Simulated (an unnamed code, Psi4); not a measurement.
# What CCSD(T) cost for WS2ClF

WS2ClF (SMILES [F][W](=[S])(=[S])[Cl]) has 5 atoms, and is taken here as neutral and with spin multiplicity 1. A run at the CCSD(T)/def2-TZVPP level (213 basis functions) needed 2.9 min in the unnamed code, on 4 threads of an Arm Neoverse V1.

Neighbour distances: W–Cl 2.24 Å, W–S 2.11 Å, W–F 1.84 Å. Single points, computed with the unnamed code. Hardware for each run: 4 threads of an Arm Neoverse V1.

| Method | Basis | Energy (hartree) | Correlation energy (hartree) | HOMO–LUMO gap (eV) | Dipole (D) | Wall time | Notes |
| --- | --- | --- | --- | --- | --- | --- | --- |
| LDA | def2-TZVPP (213 functions) | −1418.90841 | – | 2.53 | – | 1.4 s | core potential |
| revPBE-D4 | def2-TZVPP (213 functions) | −1423.67599 | – | 2.61 | – | 2.4 s | core potential |
| B97M-V | def2-TZVPP (213 functions) | −1423.48280 | – | 2.96 | – | 9.5 s | core potential |
| r²SCAN-D4 | def2-TZVPP (213 functions) | −1423.76449 | – | 2.88 | 0.86 | 7.5 s | core potential; also forces |
| HF | ANO-RCC-VTZP (236 functions) | −17497.96847 | – | – | 0.79 | 7.2 min | also forces |
| HSE06-D4 | def2-TZVPP (213 functions) | −1423.27934 | – | 3.62 | – | 4.4 s | core potential |
| PBE0-D4 | def2-TZVPP (213 functions) | −1423.30538 | – | 4.38 | – | 4.4 s | core potential |
| ωB97X-V | def2-TZVPP (213 functions) | −1423.55286 | – | 8.53 | – | 10 s | core potential |
| B2PLYP | def2-TZVPP (213 functions) | −1423.29729 | – | – | – | 7.0 s | 16 frozen orbitals; core potential |
| MP2 | def2-QZVPP (348 functions) | −1422.12892 | −1.44004 | – | – | 23 s | 16 frozen orbitals; core potential |
| RPA@PBE | def2-TZVPP (213 functions) | −1422.46111 | −1.89963 | – | – | 7.5 s | 16 frozen orbitals; core potential |
| CCSD(T) | def2-TZVPP (213 functions) | −1421.99577 | −1.34768 | – | – | 2.9 min | 16 frozen orbitals; core potential |

With matching settings and hardware, B2PLYP/def2-TZVPP took about 4.8 times as long as LDA/def2-TZVPP, RPA@PBE/def2-TZVPP about 5.2 times and CCSD(T)/def2-TZVPP about 120 times. No ratio to LDA/def2-TZVPP is drawn for r²SCAN-D4/def2-TZVPP or MP2/def2-QZVPP, since the runs differ in settings.

Neighbour distances: W–Cl 2.24 Å, W–S 2.11 Å, W–F 1.84 Å. Single points, computed with Psi4 1.11. Settings: density fitting; core potential. Each one ran with 2 threads of an Intel Xeon 6975P-C (Granite Rapids).

| Method | Basis | Energy (hartree) | Correlation energy (hartree) | HOMO–LUMO gap (eV) | Dipole (D) | Notes |
| --- | --- | --- | --- | --- | --- | --- |
| PBE-D4 | def2-TZVPP (213 functions) | −1423.28416 | – | 2.59 | 0.83 |  |
| r²SCAN-D4 | def2-TZVPP (213 functions) | −1423.76463 | – | 2.88 | 0.86 |  |
| ωB97M-V | def2-TZVPP (213 functions) | −1423.64353 | – | 8.39 | 0.72 |  |
| MP2 | def2-QZVPP (348 functions) | −1422.12853 | −1.43982 | – | – | 16 frozen orbitals; density fitting for correlation |
| CCSD(T) | def2-TZVPP (213 functions) | −1421.99689 | −1.34895 | – | – | 16 frozen orbitals; density fitting for correlation |

No ratio to PBE-D4/def2-TZVPP is drawn for the higher levels, since the runs differ in settings.

The CCSD(T)/def2-TZVPP (unnamed code) run was launched with `dft run in.yaml --threads 4 --pin off --events-out ev --progress --plain --max-ram 10444MiB`.

Each time is the wall time of a single run on a shared host, where other jobs can slow it. The unnamed code was a development build of December 2026, and later builds may differ in speed. Unless noted, its times include a search for a lower state from other starts. Results belong to these settings; their convergence is not shown here.
